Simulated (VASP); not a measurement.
# The cost of calculations on RaNi3

The system is a crystal of composition RaNi3. A run at the r²SCAN level (4 atoms, 8×8×8 k mesh) needed 11 min in VASP, with 1 MPI rank on an Intel Xeon.

Cell: 4 atoms, space group Pm-3m, edges of 4.397 Å, angles of 90°, 21.26 Å³ per atom. Single points with populations, computed with VASP 6.6.1. Settings: an 8×8×8 k mesh; spin-polarised.

| Method | Basis | Gap (eV) | Pressure (GPa) | Net moment (μB) | Wall time | Hardware | Notes |
| --- | --- | --- | --- | --- | --- | --- | --- |
| PBE | PAW (Ni, Ra_sv), 600 eV | none | −7.3 | 0.87 | 3.2 min | 1 MPI rank, AMD EPYC (Zen 5) |  |
| PBEsol | PAW (Ni, Ra_sv), 600 eV | none | −11.0 | 0.87 | 3.3 min | 1 MPI rank, AMD EPYC (Zen 5) |  |
| r²SCAN | PAW (Ni, Ra_sv), 660 eV | none | −8.3 | 1.07 | 11 min | 1 MPI rank, Intel Xeon | also fields on a grid |

No ratio to PBE is drawn for r²SCAN, since the runs differ in hardware and settings. The time of r²SCAN includes a first step with PBE, which took 2.2 min.

Each step of the r²SCAN run was launched with `mpirun -np 1 vasp_std > vasp.out`.

Each time is the wall time of a single run on a host shared with other jobs, which makes it rough. The results hold for the settings shown, and need not be converged.
